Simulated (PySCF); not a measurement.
# What PBE0 and B3LYP cost for C7H8BrN

C7H8BrN (SMILES NCc1cccc(Br)c1) has 17 atoms, and is taken here as neutral and with spin multiplicity 1. A TDDFT calculation at the B3LYP/def2-SVPD level (265 basis functions) needed 2.4 min in PySCF, on 1 thread of an Intel Xeon at 2.5 GHz. Every run below took under five minutes.

Neighbour distances include: C–Br 1.89 Å, C–N 1.45 Å, C–C 1.39 to 1.51 Å, N–H 1.02 Å. TDDFT calculation with polarisability, run with PySCF 2.14.0 (with in-house routines). Settings: def2-SVPD (265 functions); density fitting; continuum solvent, acetone. B3LYP (6 singlets) took 2.4 min on 1 thread of an Intel Xeon at 2.5 GHz. Result: lowest singlet excitation 5.01 eV, HOMO–LUMO gap 5.93 eV.

The geometry is the same as above. NMR calculation, run with PySCF 2.14.0 (with in-house routines). Settings: pcSseg-1 (217 functions); density fitting; continuum solvent, chloroform. PBE0 took 1.8 min on 1 thread of an Intel Xeon at 2.5 GHz. Result: mean C shielding 57.2 ppm, mean H shielding 26.42 ppm, HOMO–LUMO gap 6.30 eV.

Times are wall-clock times, each measured once on a host shared with other jobs, which makes it rough. The results hold for the settings shown, and need not be converged.
